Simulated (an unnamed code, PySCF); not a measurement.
# Timings for C3H8FNSi: r²SCAN and more

C3H8FNSi (SMILES FC1CCN[SiH2]1) has 14 atoms, and is taken here as neutral and with spin multiplicity 1.

Neighbour distances include: Si–N 1.71 Å, Si–C 1.92 Å, C–F 1.39 Å, C–N 1.45 Å. Single points, computed with the unnamed code. Each one ran with 2 threads of an Intel Xeon at 2.7 GHz.

| Method | Basis | Energy (hartree) | Wall time | Notes |
| --- | --- | --- | --- | --- |
| r²SCAN-D4 | def2-SVP (128 functions) | −562.75164 | 3.3 s | no search from other starts |
| HF | STO-3G (42 functions) | −554.28926 | 0.27 s |  |

No cost ratio is given, since the runs differ in settings.

Another geometry was used too. Neighbour distances include: Si–N 1.72 Å, Si–C 1.97 Å, C–F 1.38 Å, C–N 1.44 Å. The geometry need not be a minimum. NMR calculation, computed with PySCF 2.14.0 (with in-house routines). Settings: pcSseg-1 (149 functions); density fitting. PBE0 result: mean C shielding 122.7 ppm, mean H shielding 28.22 ppm, HOMO–LUMO gap 7.15 eV.

The r²SCAN-D4/def2-SVP run was launched with `dft run input.yaml --threads 2 --pin off --max-ram 4350MiB --events-out events.jsonl --progress --plain --runs-dir runs`.

Each time is the wall time of a single run on a host shared with other jobs, which makes it rough. The times of the unnamed code are those of a development build of December 2026. Unless noted, its times include a search for a lower state from other starts. The results hold for the settings shown, and need not be converged.
